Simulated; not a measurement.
Timings for C5H9B: PBE, CCSD(T) and more

C5H9B (SMILES C#CCBCC) has 15 atoms, and is taken here as neutral and with spin multiplicity 1. A run at the CCSD(T)/def2-TZVPP level (312 basis functions) took 20 min, on 4 threads of an Intel Xeon at 2.5 GHz.

Neighbour distances: C–C 1.20 to 1.52 Å, B–C 1.56 to 1.58 Å, C–H 1.06 to 1.10 Å, B–H 1.20 Å. Single points, run with an electronic-structure code. Hardware for each run: 4 threads of an Intel Xeon at 2.5 GHz.

Method     Basis                       Energy (hartree)  Correlation energy (hartree)  HOMO–LUMO gap (eV)  Dipole (D)  Wall time  Notes
PBE-D4     def2-TZVPP (312 functions)  −220.49116        –                             4.55                0.62        16 s       also forces
r²SCAN-D4  def2-TZVPP (312 functions)  −220.66112        –                             5.11                0.65        16 s       also forces
PBE0-D4    def2-TZVPP (312 functions)  −220.52662        –                             6.71                –           16 s
ωB97M-V    def2-TZVPP (312 functions)  −220.68565        –                             10.89               0.62        45 s       also forces
ωB97X-V    def2-TZVPP (312 functions)  −220.73953        –                             11.24               –           31 s
B2PLYP     def2-TZVPP (312 functions)  −220.59130        –                             –                   –           30 s       6 frozen orbitals
MP2        def2-QZVPP (612 functions)  −220.26768        −0.98354                      –                   –           96 s       6 frozen orbitals
CCSD(T)    def2-TZVPP (312 functions)  −220.29455        −1.02028                      –                   –           20 min     6 frozen orbitals

On like hardware and at like settings, B2PLYP/def2-TZVPP took about 1.9 times as long as PBE0-D4/def2-TZVPP, and CCSD(T)/def2-TZVPP about 77 times. No ratio to PBE0-D4/def2-TZVPP is drawn for MP2/def2-QZVPP, since the runs differ in settings.

The CCSD(T)/def2-TZVPP run was launched with:
    dft run in.yaml --threads 4 --pin off --events-out ev --progress --plain --max-ram 10444MiB

Times are wall-clock times, each measured once on a shared host, where other jobs can slow it. The program was a development build of December 2026, and later builds may differ in speed. Unless noted, its times include a search for a lower state from other starts. Results belong to these settings; their convergence is not shown here.
